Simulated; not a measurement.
# Timings for BBi4N3: PBE and r²SCAN

The system is a crystal of composition BBi4N3. A run at the r²SCAN level (8 atoms, 6×6×6 k mesh) took 31 s, on 1 thread of an Intel Xeon Platinum 8375C (Ice Lake).

Cell: 8 atoms, space group R3m, edges of 5.262 Å, angles of 87.5°, 18.16 Å³ per atom. Single points with forces and stress, computed with an electronic-structure code. Settings: a 6×6×6 k mesh; no spin polarisation. Hardware for each run: 1 thread of an Intel Xeon Platinum 8375C (Ice Lake).

| Method | Basis | Gap (eV) | Pressure (GPa) | Largest force (eV/Å) | Wall time |
| --- | --- | --- | --- | --- | --- |
| PBE | PAW, 420 eV | none | 0.0 | 0.006 | 14 s |
| r²SCAN | PAW, 500 eV | none | −2.2 | 0.223 | 31 s |

No ratio is drawn from the two times, since the runs differ in settings.

The r²SCAN run was launched with `dft run input.yaml --threads 1 --pin off --max-ram 2560MiB --backend cpu --events-out ev --progress --plain --runs-dir out`.

Times are wall-clock times, each measured once on a shared host, where other jobs can slow it. The program was a development build of December 2026, and later builds may differ in speed. The results hold for the settings shown, and need not be converged.
